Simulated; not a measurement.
# What PBE and CCSD(T) cost for Li2H2

Li2H2 has 4 atoms, and is taken here with a charge of +1 and with spin multiplicity 2. A run at the CCSD(T)/def2-TZVPP level (66 basis functions) needed 0.55 s, on 4 threads of an Arm Neoverse V1, building on an earlier run. Every run below took under ten seconds.

Neighbour distances: Li–H 1.75 Å. Single points, computed with an electronic-structure code. Settings: unrestricted. Each one ran with 4 threads of an Arm Neoverse V1.

| Method | Basis | Energy (hartree) | Correlation energy (hartree) | Wall time | Notes |
| --- | --- | --- | --- | --- | --- |
| BLYP-D4 | def2-TZVP (40 functions) | −15.95982 | – | 0.35 s | no search from other starts; started from an earlier run |
| PBE-D4 | def2-TZVP (40 functions) | −15.91178 | – | 0.30 s | no search from other starts; started from an earlier run; also forces |
| r²SCAN-D4 | def2-TZVP (40 functions) | −15.95655 | – | 0.70 s | no search from other starts; started from an earlier run |
| HF | 6-31G (22 functions) | −15.79017 | – | 0.10 s | no search from other starts |
| BHLYP-D4 | def2-TZVP (40 functions) | −15.96047 | – | 0.30 s | no search from other starts; started from an earlier run |
| PBE0-D4 | def2-TZVP (40 functions) | −15.92232 | – | 0.40 s | started from an earlier run |
| r²SCANh-D4 | def2-TZVP (40 functions) | −15.95548 | – | 0.70 s | no search from other starts; started from an earlier run |
| B2PLYP | def2-TZVP (40 functions) | −15.94511 | – | 0.35 s | no frozen orbitals; no search from other starts; started from an earlier run |
| MP2 | def2-TZVP (40 functions) | −15.89866 | −0.09269 | 0.10 s | no frozen orbitals; no search from other starts; started from an earlier run |
| RPA@PBE | def2-TZVP (40 functions) | −16.01613 | −0.21636 | 0.35 s | no frozen orbitals; no search from other starts; started from an earlier run |
| CCSD(T) | def2-TZVPP (66 functions) | −15.92890 | −0.12043 | 0.55 s | no frozen orbitals; no search from other starts; started from an earlier run |

No ratio to PBE-D4/def2-TZVP is drawn for the higher levels, since the runs differ in settings.

The CCSD(T)/def2-TZVPP run was launched with `dft run in.yaml --threads 4 --pin off --events-out ev --progress --plain --max-ram 3916MiB`.

Times are wall-clock times, each measured once on a shared host, where other jobs can slow it. The program was a development build of December 2026, and later builds may differ in speed. Unless noted, its times include a search for a lower state from other starts. Results belong to these settings; their convergence is not shown here.
